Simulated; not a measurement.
# C2H7BClN at 2 levels of theory: results, times and hardware

C2H7BClN has 12 atoms, and is taken here with a charge of −1 and with spin multiplicity 2. A run at the B3LYP/aug-pcseg-2 level (395 basis functions) finished in 8.5 s, on 4 threads of an AMD EPYC 9R45 (Zen 5). Every run below took under a minute.

Neighbour distances include: B–Cl 1.79 Å, C–C 1.53 Å, B–N 1.39 Å, B–C 1.57 Å. Single point with forces, computed with an electronic-structure code. Settings: aug-pcseg-2 (395 functions); unrestricted. BLYP took 37 s on 4 threads of an AMD EPYC 9R45 (Zen 5). Result: energy −620.32958 hartree.

Another geometry was used too. Neighbour distances include: B–Cl 1.88 Å, C–C 1.60 Å, B–N 1.46 Å, B–C 1.65 Å. The geometry need not be a minimum. Single point, computed with an electronic-structure code. Settings: aug-pcseg-2 (395 functions); unrestricted; no search from other starts. B3LYP took 8.5 s on 4 threads of an AMD EPYC 9R45 (Zen 5). Result: energy −620.42079 hartree.

The B3LYP run was launched with `dft run in.yaml --threads 4 --pin off --events-out ev --progress --plain --max-ram 10444MiB`.

Times are wall-clock times, each measured once on a shared host, where other jobs can slow it. The program was a development build of December 2026, and later builds may differ in speed. Unless noted, its times include a search for a lower state from other starts. Results belong to these settings; their convergence is not shown here.
